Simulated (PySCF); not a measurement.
# What BLYP and PBE0 cost for C6H6FN

C6H6FN (SMILES CC12C(F)C1C2C#N) has 14 atoms, and is taken here as neutral and with spin multiplicity 1. An NMR calculation at the PBE0/pcSseg-1 level (166 basis functions) took 20 s in PySCF, on 1 thread of an Arm Neoverse V1. Every run below took under a minute.

Neighbour distances: C–F 1.37 Å, C–N 1.14 Å, C–C 1.43 to 1.51 Å, C–H 1.07 to 1.09 Å. NMR calculations, run with PySCF 2.14.0 (with in-house routines). Settings: density fitting. Each one ran with 1 thread of an Arm Neoverse V1.

| Method | Basis | Mean C shielding (ppm) | Mean H shielding (ppm) | HOMO–LUMO gap (eV) | Wall time | Notes |
| --- | --- | --- | --- | --- | --- | --- |
| BLYP | def2-SVP (142 functions) | 139.7 | 29.52 | 6.89 | 21 s |  |
| PBE0 | pcSseg-1 (166 functions) | 133.6 | 29.19 | 9.16 | 20 s | also field gradients |

No ratio is drawn from the two times, since the runs differ in settings.

Times are wall-clock times, each measured once on a shared host, where other jobs can slow it. Results belong to these settings; their convergence is not shown here.
